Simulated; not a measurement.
Al47GeN48: results and run times by method

The system is a supercell of composition Al47GeN48 with a charge of −1 per cell. A run at the HSE06 level (96 atoms, 1×1×1 shifted k mesh) needed 24 s, on one NVIDIA GB300 GPU and 8 threads of an Arm Neoverse V2. Every run below took under a minute.

Cell: 96 atoms, edges of 9.341, 10.787 and 9.967 Å, angles of 90°, 10.46 Å³ per atom. Single points with forces, populations and analysis of states, run with an electronic-structure code. Settings: a 1×1×1 shifted k mesh; no spin polarisation; symmetry off.

Method  Basis        Gap (eV)  Largest force (eV/Å)  Wall time  Hardware
PBE     PAW, 420 eV  2.32      0.101                 18 s       1 × NVIDIA H100 + 4 threads, AMD EPYC 7R13 (Zen 3)
r²SCAN  PAW, 500 eV  2.70      0.299                 19 s       1 × NVIDIA H100 + 4 threads, AMD EPYC 7R13 (Zen 3)
HSE06   PAW, 420 eV  3.24      0.386                 24 s       1 × NVIDIA GB300 + 8 threads, Arm Neoverse V2

No ratio to PBE is drawn for r²SCAN or HSE06, since the runs differ in hardware or settings. The gap is 0.92 eV wider with HSE06 than with PBE.

The HSE06 run was launched with:
    dft run in.yaml --threads 8 --pin off --max-ram 118750MiB --runs-dir r --events-out ev --progress --plain --backend cuda --devices 0,

Times are wall-clock times, each measured once on a host shared with other jobs, which makes it rough. Other jobs may have used the GPU too. The program was a development build of December 2026, and later builds may differ in speed. Gaps lie between the cell's highest filled and lowest empty level on the k mesh. The results hold for the settings shown, and need not be converged.
